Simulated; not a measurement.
MgNHS: results and run times by method

MgNHS (SMILES [NH]1[Mg][S]1) has 4 atoms, and is taken here as neutral and with spin multiplicity 3, which need not be its ground state. A run at the CCSD(T)/def2-TZVPP level (119 basis functions) took 96 s, on 1 thread of an Intel Xeon at 2.5 GHz (Skylake/Cascade Lake). Every run below took under five minutes.

Neighbour distances: Mg–S 2.55 Å, N–S 1.72 Å, Mg–N 2.01 Å, N–H 1.03 Å. Single points, computed with an electronic-structure code. Settings: unrestricted. Each run used 1 thread of an Intel Xeon at 2.5 GHz (Skylake/Cascade Lake).

Method   Basis                       Energy (hartree)  Correlation energy (hartree)  Dipole (D)  Wall time  Notes
PBE0     def2-TZVPD (127 functions)  −653.32701        –                             1.86        11 s       also forces
CCSD(T)  def2-TZVPP (119 functions)  −652.79282        −0.59496                      –           96 s       7 frozen orbitals

No cost ratio is given, since the runs differ in settings.

The CCSD(T)/def2-TZVPP run was launched with:
    dft run input.yaml --threads 1 --pin off --max-ram 2610MiB --events-out events.jsonl --progress --plain --runs-dir runs

Times are wall-clock times, each measured once on a shared host, where other jobs can slow it. The program was a development build of December 2026, and later builds may differ in speed. Unless noted, its times include a search for a lower state from other starts. Results belong to these settings; their convergence is not shown here.
